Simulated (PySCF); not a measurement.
# What LDA and PBE0 cost for CH5BrFN

CH5BrFN (SMILES CN.FBr) has 9 atoms, and is taken here as neutral and with spin multiplicity 1. An NMR calculation at the PBE0/pcSseg-1 level (117 basis functions) finished in 23 s in PySCF, on 1 thread of an Intel Xeon Platinum 8259CL (Cascade Lake). Every run below took under a minute.

Neighbour distances: Br–F 1.78 Å, C–N 1.45 Å, N–H 1.02 Å, C–H 1.10 to 1.11 Å. No bond of normal length joins BrF and CH5N, which come within 2.43 Å. NMR calculations with field gradients and a triplet excitation, run with PySCF 2.14.0 (with in-house routines). Settings: density fitting. Each one ran with 1 thread of an Intel Xeon Platinum 8259CL (Cascade Lake).
- LDA (cc-pVTZ, 203 functions): 50 s; mean C shielding 149.2 ppm, mean H shielding 29.10 ppm, HOMO–LUMO gap 0.90 eV
- PBE0 (pcSseg-1, 117 functions): 23 s; mean C shielding 152.5 ppm, mean H shielding 29.88 ppm, HOMO–LUMO gap 3.34 eV

No ratio is drawn from the two times, since the runs differ in settings.

Each time is the wall time of a single run on a host shared with other jobs, which makes it rough. Results belong to these settings; their convergence is not shown here.
